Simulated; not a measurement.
What PBE and CCSD(T) cost for Zr2O4

Zr2O4 has 6 atoms, and is taken here with a charge of +1 and with spin multiplicity 2. A run at the CCSD(T)/def2-SVP level (118 basis functions) took 2.5 min, on 4 threads of an Arm Neoverse V1, building on an earlier run. Every run below took under five minutes.

Neighbour distances: Zr–Zr 3.04 Å, Zr–O 1.73 to 2.42 Å, O–O 1.49 Å. Single points, run with an electronic-structure code. Settings: unrestricted; no search from other starts. Hardware for each run: 4 threads of an Arm Neoverse V1.

Method     Basis                      Energy (hartree)  Correlation energy (hartree)  Wall time  Notes
BLYP-D4    def2-TZVP (204 functions)  −394.98307        –                             6.5 s      core potential; started from an earlier run
PBE-D4     def2-TZVP (204 functions)  −394.78363        –                             5.5 s      core potential; started from an earlier run; also forces
r²SCAN-D4  def2-TZVP (204 functions)  −394.95208        –                             13 s       core potential; started from an earlier run
HF         STO-3G (74 functions)      −7302.00715       –                             2.9 s
HSE06-D4   def2-TZVP (204 functions)  −394.67522        –                             8.0 s      core potential; started from an earlier run
PBE0-D4    def2-TZVP (204 functions)  −394.68938        –                             9.0 s      core potential; started from an earlier run
ωB97M-V    def2-TZVP (204 functions)  −394.78645        –                             64 s       core potential; started from an earlier run
MP2        def2-TZVP (204 functions)  −394.07482        −1.54987                      7.5 s      4 frozen orbitals; core potential; started from an earlier run
CCSD(T)    def2-SVP (118 functions)   −393.38718        −1.25993                      2.5 min    4 frozen orbitals; core potential; started from an earlier run

No ratio to PBE-D4/def2-TZVP is drawn for the higher levels, since the runs differ in settings.

The CCSD(T)/def2-SVP run was launched with:
    dft run in.yaml --threads 4 --pin off --events-out ev --progress --plain --max-ram 4787MiB

Times are wall-clock times, each measured once on a shared host, where other jobs can slow it. The times of the program are those of a development build of December 2026. Results belong to these settings; their convergence is not shown here.
